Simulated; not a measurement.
# Timings for C45H29N9: PBE and PBE0

C45H29N9 (SMILES c1ccc(-c2ccc(-c3ccc(-c4ccc(-c5ccc(-c6ccc(-c7ccc(-c8ccc(-c9cccnc9)nc8)nc7)nc6)nc5)nc4)nc3)nc2)nc1) has 83 atoms, and is taken here as neutral and with spin multiplicity 3, which need not be its ground state. A run at the PBE0-D4/def2-SVP level (901 basis functions) finished in 50 s, on one NVIDIA H100 GPU and 4 threads of an AMD EPYC 7R13 (Zen 3). Every run below took under a minute.

Neighbour distances: C–N 1.33 to 1.35 Å, C–C 1.39 to 1.48 Å, C–H 1.10 to 1.11 Å. Single points, computed with an electronic-structure code. Settings: def2-SVP (901 functions); unrestricted; no search from other starts; density fitting. Hardware for each run: one NVIDIA H100 GPU and 4 threads of an AMD EPYC 7R13 (Zen 3).

| Method | Energy (hartree) | Wall time | Notes |
| --- | --- | --- | --- |
| PBE-D4 | −2220.81887 | 24 s | started from an earlier run |
| PBE0-D4 | −2220.90997 | 50 s |  |

No cost ratio is given, since the runs differ in settings.

The PBE0-D4 run was launched with `dft run in.yaml --threads 4 --pin off --events-out ev --progress --plain --max-ram 46080MiB --backend cuda --devices 0, --max-vram 37GiB`.

Each time is the wall time of a single run on a host shared with other jobs, which makes it rough. Other jobs may have used the GPU too. The program was a development build of December 2026, and later builds may differ in speed. The results hold for the settings shown, and need not be converged.
